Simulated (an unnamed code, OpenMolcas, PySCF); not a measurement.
# What PBE and CCSD(T) cost for O3

O3 has 3 atoms, and is taken here with a charge of +1 and with spin multiplicity 2. A run at the CCSD(T)/def2-TZVPP level (93 basis functions) took 20 s in the unnamed code, on 1 thread of an Arm Neoverse V2.

Neighbour distances: O–O 1.21 Å. Single points, computed with the unnamed code. Settings: def2-TZVPP (93 functions); unrestricted. Each run used 1 thread of an Arm Neoverse V2.

| Method | Energy (hartree) | Correlation energy (hartree) | Wall time | Notes |
| --- | --- | --- | --- | --- |
| BLYP | −225.07852 | – | 1.4 s |  |
| PBE | −224.87795 | – | 1.3 s |  |
| r²SCAN | −224.96829 | – | 6.9 s |  |
| HF | −223.99159 | – | 5.7 s |  |
| B3LYP | −225.05004 | – | 6.9 s |  |
| PBE0-D4 | −224.82270 | – | 6.3 s |  |
| ωB97M-V | −224.98980 | – | 22 s |  |
| B2PLYP | −224.90105 | – | 16 s | 3 frozen orbitals |
| MP2 | −224.59086 | −0.59927 | 11 s | 3 frozen orbitals |
| RPA@PBE | −224.96127 | −1.10992 | 2.6 s | 3 frozen orbitals |
| CCSD(T) | −224.67427 | −0.68267 | 20 s | 3 frozen orbitals |

No ratio to PBE is drawn for the higher levels, because of different settings or searches for a lower state. ⟨S²⟩ of the unrestricted determinant reaches 1.56, against 0.75 for a pure spin state. MP2 gives 88 % of the correlation energy of CCSD(T). The T1 diagnostic reaches 0.081, so coupled cluster is less dependable here than usual.

Another geometry was used too. Neighbour distances: O–O 1.24 Å. Single points, run with PySCF 2.14.0. Settings: STO-6G (15 functions); unrestricted. Each run used 1 thread of an Arm Neoverse V1.

| Method | Energy (hartree) | Correlation energy (hartree) | Notes |
| --- | --- | --- | --- |
| PBE | −223.93818 | – |  |
| r²SCAN | −224.07294 | – |  |
| PBE0 | −223.90875 | – |  |
| B2PLYP | −223.87096 | – | 3 frozen orbitals |
| MP2 | −223.33523 | −0.30971 | 3 frozen orbitals |
| CCSD(T) | −223.34255 | −0.31702 | 3 frozen orbitals |
| CCSDT | −223.34551 | −0.31999 | 3 frozen orbitals |

CCSDT lies 2.96 millihartree below CCSD(T).

Neighbour distances at the start: O–O 1.21 to 1.22 Å. Geometry optimisations, computed with the unnamed code. Settings: def2-TZVPP (93 functions); unrestricted.

| Method | Energy (hartree) | Correlation energy (hartree) | Wall time | Hardware | Notes |
| --- | --- | --- | --- | --- | --- |
| PBE-D4 | −224.87933 | – | 5.0 s | 2 threads, AMD EPYC 7R43 (Zen 3) |  |
| r²SCAN-D4 | −224.96850 | – | 18 s | 2 threads, AMD EPYC 7R43 (Zen 3) |  |
| B3LYP-D4 | −225.05125 | – | 17 s | 2 threads, AMD EPYC 7R43 (Zen 3) |  |
| MP2 | −224.60047 | −0.58788 | 3.5 min | 1 thread, Intel Xeon at 2.5 GHz (Skylake/Cascade Lake) | 3 frozen orbitals |

No ratio to PBE-D4 is drawn for r²SCAN-D4, B3LYP-D4 or MP2, because of different hardware or settings or possibly different numbers of steps. ⟨S²⟩ of the unrestricted determinant reaches 1.64, against 0.75 for a pure spin state.

Neighbour distances: O–O 1.24 Å. Single points, run with OpenMolcas 26.06. Settings: STO-3G (15 functions); unrestricted. Each run used 1 thread of an Arm Neoverse V2.

| Method | Energy (hartree) |
| --- | --- |
| PBE | −221.80062 |
| r²SCAN | −221.93071 |
| B3LYP | −221.95762 |

The CCSD(T)/def2-TZVPP run was launched with `dft run in.yaml --threads 1 --pin off --max-ram 3480MiB --events-out events.jsonl --progress --plain --runs-dir runs`.

Each time is the wall time of a single run on a host shared with other jobs, which makes it rough. The times of the unnamed code are those of a development build of December 2026. Unless noted, its times include a search for a lower state from other starts. Results belong to these settings; their convergence is not shown here.
